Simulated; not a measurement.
# AlSiNH3F at 11 levels of theory: results, times and hardware

AlSiNH3F (SMILES [F][Al]1[NH][SiH2]1) has 7 atoms, and is taken here as neutral and with spin multiplicity 1. A run at the CCSD(T)/def2-TZVPP level (188 basis functions) took 33 s, on 2 threads of an Arm Neoverse V2.

Neighbour distances include: Al–Si 2.29 Å, Al–F 1.64 Å, Si–N 1.77 Å, Al–N 1.76 Å. Single points, computed with an electronic-structure code. Hardware for each run: 2 threads of an Arm Neoverse V2.

| Method | Basis | Energy (hartree) | Correlation energy (hartree) | HOMO–LUMO gap (eV) | Dipole (D) | Wall time | Notes |
| --- | --- | --- | --- | --- | --- | --- | --- |
| BLYP-D4 | def2-TZVPP (188 functions) | −688.47990 | – | 3.51 | – | 1.7 s |  |
| revPBE-D4 | def2-TZVPP (188 functions) | −688.33656 | – | 3.60 | – | 1.7 s |  |
| B97M-V | def2-TZVPP (188 functions) | −688.31262 | – | 3.91 | – | 7.5 s |  |
| r²SCAN-D4 | def2-TZVPP (188 functions) | −688.36829 | – | 4.05 | 1.04 | 3.9 s | also forces |
| CAM-B3LYP-D4 | def2-TZVPP (188 functions) | −688.45920 | – | 7.56 | – | 2.6 s |  |
| HSE06-D4 | def2-TZVPP (188 functions) | −688.07773 | – | 4.60 | – | 2.6 s |  |
| PBE0-D4 | def2-TZVPP (188 functions) | −688.09733 | – | 5.36 | – | 2.3 s |  |
| B2PLYP | def2-TZVPP (188 functions) | −688.16098 | – | – | – | 4.0 s | 12 frozen orbitals |
| MP2 | def2-QZVPP (344 functions) | −687.38166 | −0.70556 | – | – | 12 s | 12 frozen orbitals |
| RPA@PBE | def2-TZVPP (188 functions) | −687.65238 | −1.05423 | – | – | 4.3 s | 12 frozen orbitals |
| CCSD(T) | def2-TZVPP (188 functions) | −687.35271 | −0.70033 | – | – | 33 s | 12 frozen orbitals |

With matching settings and hardware, B2PLYP/def2-TZVPP took about 2.3 times as long as BLYP-D4/def2-TZVPP, RPA@PBE/def2-TZVPP about 2.5 times and CCSD(T)/def2-TZVPP about 19 times. No ratio to BLYP-D4/def2-TZVPP is drawn for r²SCAN-D4/def2-TZVPP or MP2/def2-QZVPP, since the runs differ in settings.

The CCSD(T)/def2-TZVPP run was launched with `dft run in.yaml --threads 2 --pin off --events-out ev --progress --plain --max-ram 4352MiB`.

Each time is the wall time of a single run on a shared host, where other jobs can slow it. The times of the program are those of a development build of December 2026. Unless noted, its times include a search for a lower state from other starts. The results hold for the settings shown, and need not be converged.
